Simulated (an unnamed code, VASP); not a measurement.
# HfTeSe4 at 2 levels of theory: results, times and hardware

The system is a crystal of composition HfTeSe4. A relaxation of cell and atoms at the r²SCAN+rVV10 level (6 atoms, 6×6×6 k mesh) took 4.1 min in the unnamed code, on 2 threads of an Intel Xeon Platinum 8488C (Sapphire Rapids).

Starting cell: 6 atoms, space group I-4, edges of 6.957 Å, angles of 132.9°, 132.9° and 68.8°, 29.53 Å³ per atom. Relaxation of cell and atoms, computed with the unnamed code. Settings: plane waves to 500 eV with PAW; a 6×6×6 k mesh; no spin polarisation. r²SCAN+rVV10 took 4.1 min on 2 threads of an Intel Xeon Platinum 8488C (Sapphire Rapids). Result: relaxed volume 31.21 Å³/atom, gap 0.23 eV.

The cell is the same as at the start above. Single point with forces, stress and fields on a grid, computed with VASP 6.6.1. Settings: plane waves to 500 eV with PAW (Hf_pv, Se, Te); a 6×6×6 k mesh; no spin polarisation; PBEsol with 1 MPI rank on an AMD EPYC (Zen 5). Result: no gap, pressure 0.0 GPa, largest force 0.018 eV/Å.

The r²SCAN+rVV10 run was launched with `dft run input.yaml --threads 2 --pin off --max-ram 2211MiB --backend cpu --events-out ev --progress --plain --runs-dir out`.

Times are wall-clock times, each measured once on a host shared with other jobs, which makes it rough. The times of the unnamed code are those of a development build of December 2026. Gaps are read on the k mesh, which can miss the band edges. Results belong to these settings; their convergence is not shown here.
